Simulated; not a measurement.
# What r²SCAN and PBE0 cost for C2H6SSi

C2H6SSi (SMILES C[Si](C)=S) has 10 atoms, and is taken here as neutral and with spin multiplicity 3, which need not be its ground state. A run at the PBE0/def2-TZVPD level (217 basis functions) needed 2.1 min, on 1 thread of an AMD EPYC (Zen 3). Every run below took under five minutes.

Neighbour distances: Si–S 1.97 Å, Si–C 1.88 Å, C–H 1.09 to 1.10 Å. Single point, run with an electronic-structure code. Settings: def2-TZVPD (217 functions); unrestricted. PBE0 took 2.1 min on 1 thread of an AMD EPYC (Zen 3). Result: energy −767.12341 hartree.

Another geometry was used too. Neighbour distances: Si–S 1.99 Å, Si–C 1.90 Å, C–H 1.09 Å. Single point, run with an electronic-structure code. Settings: def2-SVP (94 functions); unrestricted; no search from other starts. r²SCAN-D4 took 14 s on 1 thread of an AMD EPYC (Zen 3). Result: energy −767.05528 hartree.

The PBE0/def2-TZVPD run was launched with `dft run input.yaml --threads 1 --pin off --max-ram 2610MiB --events-out events.jsonl --progress --plain --runs-dir runs`.

Each time is the wall time of a single run on a shared host, where other jobs can slow it. The program was a development build of December 2026, and later builds may differ in speed. Unless noted, its times include a search for a lower state from other starts. The results hold for the settings shown, and need not be converged.
